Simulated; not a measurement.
# Timings for In2Sb: PBE and r²SCAN

The system is a crystal of composition In2Sb. A relaxation of cell and atoms at the r²SCAN level (3 atoms, 4×4×4 k mesh) needed 23 s, on 1 thread of an Intel Xeon Platinum 8375C (Ice Lake).

Starting cell: 3 atoms, space group Fm-3m, edges of 4.905 Å, angles of 60°, 27.81 Å³ per atom. Relaxations of cell and atoms, run with an electronic-structure code. Settings: a 4×4×4 k mesh; no spin polarisation.

| Method | Basis | Relaxed volume (Å³/atom) | Gap (eV) | Wall time | Hardware |
| --- | --- | --- | --- | --- | --- |
| PBE | PAW, 420 eV | 34.45 | none | 7.5 s | 1 thread, Intel Xeon Platinum 8488C (Sapphire Rapids) |
| r²SCAN | PAW, 500 eV | 33.57 | none | 23 s | 1 thread, Intel Xeon Platinum 8375C (Ice Lake) |

No ratio is drawn from the two times, since the runs differ in hardware and settings.

The r²SCAN run was launched with `dft run input.yaml --threads 1 --pin off --max-ram 2560MiB --backend cpu --events-out ev --progress --plain --runs-dir out`.

Each time is the wall time of a single run on a shared host, where other jobs can slow it. The program was a development build of December 2026, and later builds may differ in speed. Results belong to these settings; their convergence is not shown here.
